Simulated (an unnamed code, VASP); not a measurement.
# Timings for Re4Pt4: r²SCAN

The system is an interface cell of composition Re4Pt4. A relaxation of the atoms and part of the cell at the r²SCAN level (8 atoms, 15×15×2 k mesh) finished in 2.6 min in the unnamed code, on 2 threads of an AMD EPYC 9R45 (Zen 5).

Cell: 8 atoms, edges of 2.744, 2.744 and 22.102 Å, angles of 90°, 60.2° and 120°. Single point with forces and stress, run with VASP 6.6.1. Settings: plane waves to 520 eV with PAW (Pt, Re); a 15×15×2 k mesh; no spin polarisation; symmetry off; PBEsol. Result: no gap, largest force 0.030 eV/Å.

Another structure of this composition, at the start: 8 atoms, edges of 2.786, 2.786 and 22.140 Å, angles of 90°, 59.8° and 120°. Relaxation of the atoms and part of the cell, run with the unnamed code. Further output: populations and fields on a grid. Settings: plane waves to 500 eV with PAW; a 15×15×2 k mesh; no spin polarisation. r²SCAN took 2.6 min on 2 threads of an AMD EPYC 9R45 (Zen 5). Result: no gap.

The r²SCAN run was launched with `dft run input.yaml --threads 2 --pin off --max-ram 5120MiB --backend cpu --events-out ev --progress --plain --runs-dir out`.

Times are wall-clock times, each measured once on a shared host, where other jobs can slow it. The times of the unnamed code are those of a development build of December 2026. Results belong to these settings; their convergence is not shown here.
